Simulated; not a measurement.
How long does CCSD(T) take for CH5AlNO?

CH5AlNO (SMILES [NH2+]=C[O][AlH2]) has 9 atoms, and is taken here with a charge of +1 and with spin multiplicity 1. A run at the CCSD(T)/def2-TZVP level (160 basis functions) needed 19 s, on 2 threads of an Arm Neoverse V2. Every run below took under a minute.

Neighbour distances include: Al–O 1.74 Å, C–O 1.27 Å, C–N 1.29 Å, Al–H 1.52 Å. Single points, computed with an electronic-structure code. Hardware for each run: 2 threads of an Arm Neoverse V2.

Method     Basis                    Energy (hartree)  Wall time  Notes
r²SCAN-D4  def2-SVP (85 functions)  −412.97938        0.99 s     no search from other starts
HF         STO-3G (29 functions)    −406.79119        0.08 s

No cost ratio is given, since the runs differ in settings.

Another geometry was used too. Neighbour distances include: Al–O 1.83 Å, C–O 1.26 Å, C–N 1.30 Å, Al–H 1.56 to 1.57 Å. Single point, computed with an electronic-structure code. Settings: def2-TZVP (160 functions). CCSD(T) (8 frozen orbitals) took 19 s on 2 threads of an Arm Neoverse V2. Result: energy −412.61667 hartree, correlation energy −0.70200 hartree.

The CCSD(T)/def2-TZVP run was launched with:
    dft run input.yaml --threads 2 --pin off --max-ram 4350MiB --events-out events.jsonl --progress --plain --runs-dir runs

Each time is the wall time of a single run on a host shared with other jobs, which makes it rough. The times of the program are those of a development build of December 2026. Unless noted, its times include a search for a lower state from other starts. The results hold for the settings shown, and need not be converged.
